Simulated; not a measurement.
# What r²SCAN and CCSD(T) cost for C4H4BrF3O

C4H4BrF3O (SMILES FC(F)(F)C1(Br)COC1) has 13 atoms, and is taken here as neutral and with spin multiplicity 1. A run at the CCSD(T)/def2-SVP level (164 basis functions) finished in 5.0 min, on 2 threads of an Arm Neoverse V1. Every run below took under ten minutes.

Neighbour distances include: C–Br 1.95 Å, C–F 1.35 to 1.36 Å, C–O 1.44 Å, C–C 1.53 to 1.54 Å. Single points, run with an electronic-structure code. Each run used 2 threads of an Arm Neoverse V1.
- MP2 (def2-TZVPP, 352 functions; 17 frozen orbitals): 36 s; energy −3101.48088 hartree, correlation energy −1.90451 hartree
- CCSD(T) (def2-SVP, 164 functions; 17 frozen orbitals): 5.0 min; energy −3100.20183 hartree, correlation energy −1.57911 hartree

No cost ratio is given, since the runs differ in settings.

Another geometry was used too. Neighbour distances include: C–Br 1.94 Å, C–F 1.34 Å, C–O 1.43 Å, C–C 1.52 to 1.53 Å. Single point, computed with an electronic-structure code. Settings: def2-SVP (164 functions); no search from other starts. r²SCAN-D4 took 6.6 s on 2 threads of an Arm Neoverse V1. Result: energy −3102.73970 hartree, HOMO–LUMO gap 5.06 eV.

The CCSD(T)/def2-SVP run was launched with `dft run input.yaml --threads 2 --pin off --max-ram 5220MiB --events-out events.jsonl --progress --plain --runs-dir runs`.

Each time is the wall time of a single run on a host shared with other jobs, which makes it rough. The program was a development build of December 2026, and later builds may differ in speed. Unless noted, its times include a search for a lower state from other starts. Results belong to these settings; their convergence is not shown here.
